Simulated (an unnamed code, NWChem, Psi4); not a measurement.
# Timings for BNH6: PBE, CCSD(T) and more

BNH6 (SMILES [BH3-][NH3+]) has 8 atoms, and is taken here as neutral and with spin multiplicity 1. A run at the CCSD(T)/aug-cc-pVTZ level (230 basis functions) took 9.9 min in the unnamed code, on 1 thread of an Arm Neoverse V1.

Neighbour distances: B–N 1.64 Å, N–H 1.01 Å, B–H 1.21 Å. Single points, computed with the unnamed code.

| Method | Basis | Energy (hartree) | Correlation energy (hartree) | HOMO–LUMO gap (eV) | Wall time | Hardware | Notes |
| --- | --- | --- | --- | --- | --- | --- | --- |
| BLYP | def2-TZVP (98 functions) | −83.19448 | – | 5.43 | 3.6 s | 1 thread, Arm Neoverse V2 |  |
| PBE | def2-TZVP (98 functions) | −83.11735 | – | 5.55 | 3.6 s | 1 thread, Arm Neoverse V2 |  |
| r²SCAN | def2-TZVP (98 functions) | −83.18702 | – | 6.68 | 6.6 s | 1 thread, Arm Neoverse V2 |  |
| HF | def2-TZVP (98 functions) | −82.65206 | – | 13.77 | 1.7 s | 1 thread, Arm Neoverse V2 |  |
| HSE06 | def2-TZVP (98 functions) | −83.12982 | – | 6.99 | 4.2 s | 1 thread, Arm Neoverse V2 |  |
| PBE0 | def2-TZVP (98 functions) | −83.13545 | – | 7.77 | 3.9 s | 1 thread, Arm Neoverse V2 |  |
| ωB97M-V | def2-TZVP (98 functions) | −83.18393 | – | 11.54 | 29 s | 1 thread, Arm Neoverse V2 |  |
| B2PLYP | def2-TZVP (98 functions) | −83.15843 | – | – | 5.7 s | 1 thread, Arm Neoverse V2 | 2 frozen orbitals |
| MP2 | def2-TZVP (98 functions) | −83.00278 | −0.35072 | – | 1.8 s | 1 thread, Arm Neoverse V2 | 2 frozen orbitals |
| RPA@PBE | def2-TZVP (98 functions) | −83.24625 | −0.61268 | – | 6.9 s | 1 thread, Arm Neoverse V2 | 2 frozen orbitals |
| MRCISD+Q(4,6) | def2-TZVP (98 functions) | −83.04346 | – | – | 24 s | 1 thread, Arm Neoverse V1 |  |
| CCSD(T) | def2-TZVP (98 functions) | −83.04751 | −0.39545 | – | 12 s | 1 thread, Arm Neoverse V2 | 2 frozen orbitals |
| CCSD(T) | aug-cc-pVTZ (230 functions) | −83.06917 | −0.41591 | – | 9.9 min | 1 thread, Arm Neoverse V1 | 2 frozen orbitals |
| CCSDT | 6-31G (30 functions) | −82.79615 | −0.21624 | – | 1.9 s | 1 thread, Arm Neoverse V1 | 2 frozen orbitals |
| CCSDT(Q) | 6-31G (30 functions) | −82.79646 | −0.21655 | – | 3.6 s | 1 thread, Arm Neoverse V1 | 2 frozen orbitals |
| CCSDTQ | STO-3G (16 functions) | −81.72896 | −0.13500 | – | 6.6 s | 1 thread, Arm Neoverse V1 | 2 frozen orbitals |
| full CI | STO-3G (16 functions) | −81.72896 | – | – | 58 s | 1 thread, Arm Neoverse V1 | 2 frozen orbitals |

With matching settings and hardware, ωB97M-V/def2-TZVP took about 8.1 times as long as PBE/def2-TZVP, MP2/def2-TZVP about 0.51 times and RPA@PBE/def2-TZVP about 1.9 times. A ratio under one can come from fewer iterations or a quieter host. No ratio to PBE/def2-TZVP is drawn for some of the others, because of different hardware or settings or possibly different loads on the hosts. MP2/def2-TZVP gives 89 % of the correlation energy of CCSD(T)/def2-TZVP.

The geometry is the same as above. Single points, computed with Psi4 1.11. Settings: def2-TZVP (98 functions).

| Method | Energy (hartree) | Correlation energy (hartree) | HOMO–LUMO gap (eV) | Dipole (D) | Hardware | Notes |
| --- | --- | --- | --- | --- | --- | --- |
| PBE | −83.11735 | – | 5.55 | 5.42 | 1 thread, AMD EPYC 7R43 (Zen 3) | also forces |
| r²SCAN | −83.18703 | – | 6.69 | 5.48 | 1 thread, Intel Xeon Platinum 8488C (Sapphire Rapids) | also forces |
| HF | −82.65206 | – | 13.77 | 5.51 | 1 thread, Intel Xeon Platinum 8175M (Skylake) |  |
| ωB97M-V | −83.18393 | – | 11.53 | 5.48 | 1 thread, AMD EPYC 7R43 (Zen 3) |  |
| B2PLYP | −83.15839 | – | – | – | 1 thread, AMD EPYC 7R43 (Zen 3) | 2 frozen orbitals; density fitting for correlation |
| MP2 | −83.00278 | −0.35072 | – | – | 1 thread, Intel Xeon Platinum 8175M (Skylake) | 2 frozen orbitals |
| MP3 | −83.03172 | −0.37966 | – | – | 1 thread, Intel Xeon Platinum 8488C (Sapphire Rapids) | 2 frozen orbitals |
| CCSD | −83.03599 | −0.38393 | – | – | 1 thread, Intel Xeon Platinum 8175M (Skylake) | 2 frozen orbitals |

MP2 gives 91 % of the correlation energy of CCSD.

Neighbour distances at the start: B–N 1.64 Å, N–H 1.03 Å, B–H 1.23 Å. Geometry optimisations, run with the unnamed code.

| Method | Basis | Energy (hartree) | Dipole (D) | Wall time | Hardware | Notes |
| --- | --- | --- | --- | --- | --- | --- |
| PBE-D4 | def2-SVP (58 functions) | −83.02239 | 5.71 | 4.8 s | 2 threads, Intel Xeon at 2.5 GHz (Skylake/Cascade Lake) |  |
| r²SCAN-D4 | def2-TZVPP (146 functions) | −83.19122 | 5.41 | 13 s | 4 threads, Intel Xeon at 2.5 GHz (Skylake/Cascade Lake) |  |
| PBE0-D4 | def2-TZVPP (146 functions) | −83.14055 | 5.41 | 22 s | 2 threads, Intel Xeon at 2.5 GHz (Skylake/Cascade Lake) |  |
| B2PLYP | def2-TZVPP (146 functions) | −83.16655 | – | 38 s | 4 threads, Intel Xeon at 2.5 GHz (Skylake/Cascade Lake) | 2 frozen orbitals |

No ratio to PBE-D4/def2-SVP is drawn for r²SCAN-D4/def2-TZVPP, PBE0-D4/def2-TZVPP or B2PLYP/def2-TZVPP, since the runs differ in hardware or settings.

Neighbour distances: B–N 1.64 Å, N–H 1.01 Å, B–H 1.21 Å. Single points, computed with NWChem 7.3.0. Settings: def2-TZVP (98 functions).

| Method | Energy (hartree) | Correlation energy (hartree) | HOMO–LUMO gap (eV) | Dipole (D) | Hardware | Notes |
| --- | --- | --- | --- | --- | --- | --- |
| PBE | −83.11735 | – | – | 5.42 | 1 thread, AMD EPYC 7R13 (Zen 3) | also forces |
| r²SCAN | −83.18702 | – | 6.69 | 5.48 | 1 thread, AMD EPYC 7R13 (Zen 3) | also forces |
| HF | −82.65206 | – | – | 5.51 | 1 thread, Intel Xeon 6975P-C (Granite Rapids) | also forces |
| PBE0 | −83.13545 | – | 7.77 | 5.45 | 1 thread, AMD EPYC 7R13 (Zen 3) | also forces |
| B2PLYP | −83.15843 | – | – | – | 1 thread, AMD EPYC 9R45 (Zen 5) | 2 frozen orbitals |
| MP2 | −83.00278 | −0.35072 | – | – | 1 thread, Intel Xeon 6975P-C (Granite Rapids) | 2 frozen orbitals; also forces |
| CCSD(T) | −83.04751 | −0.39545 | – | – | 1 thread, AMD EPYC 7R13 (Zen 3) | 2 frozen orbitals |

MP2 gives 89 % of the correlation energy of CCSD(T).

The CCSD(T)/aug-cc-pVTZ run was launched with `dft run run.yaml --threads 1 --pin off --max-ram 3480MiB --events-out events.jsonl --progress --plain --runs-dir runs`.

Each time is the wall time of a single run on a shared host, where other jobs can slow it. The unnamed code was a development build of December 2026, and later builds may differ in speed. Unless noted, its times include a search for a lower state from other starts. The results hold for the settings shown, and need not be converged.
